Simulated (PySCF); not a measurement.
# What r²SCAN and B2PLYP cost for SiHOBrClF

SiHOBrClF (SMILES O[Si](F)(Cl)Br) has 6 atoms, and is taken here as neutral and with spin multiplicity 3, which need not be its ground state. A run at the B2PLYP/6-31G* level (98 basis functions) finished in 63 s in PySCF, on 1 thread of an Intel Xeon Platinum 8488C (Sapphire Rapids).

Neighbour distances include: Si–Br 2.18 Å, Si–Cl 2.03 Å, Si–F 1.58 Å, Si–O 1.61 Å. Single points, run with PySCF 2.14.0. Settings: unrestricted. Each run used 1 thread of an Intel Xeon Platinum 8488C (Sapphire Rapids).

| Method | Basis | Energy (hartree) | Dipole (D) | Wall time | Notes |
| --- | --- | --- | --- | --- | --- |
| M06-L | 6-31G* (98 functions) | −3498.97878 | 1.11 | 93 s |  |
| r²SCAN | 6-31G* (98 functions) | −3498.96056 | 1.09 | 93 s |  |
| HF | 3-21G (68 functions) | −3478.59300 | 3.38 | 2.1 s |  |
| B3LYP | 6-31G* (98 functions) | −3499.16410 | 0.89 | 60 s |  |
| M06-2X | 6-31G* (98 functions) | −3499.03204 | 1.76 | 2.1 min |  |
| PBE0 | 6-31G* (98 functions) | −3498.36743 | 1.03 | 58 s |  |
| B2PLYP | 6-31G* (98 functions) | −3498.29193 | – | 63 s | 21 frozen orbitals |

With matching settings and hardware, PBE0/6-31G* took about 0.62 times as long as M06-L/6-31G*, and B2PLYP/6-31G* about 0.68 times. A ratio under one can come from fewer iterations or a quieter host.

The B2PLYP/6-31G* run was launched with `OMP_NUM_THREADS=1 python job.py`.

Each time is the wall time of a single run on a shared host, where other jobs can slow it. The results hold for the settings shown, and need not be converged.
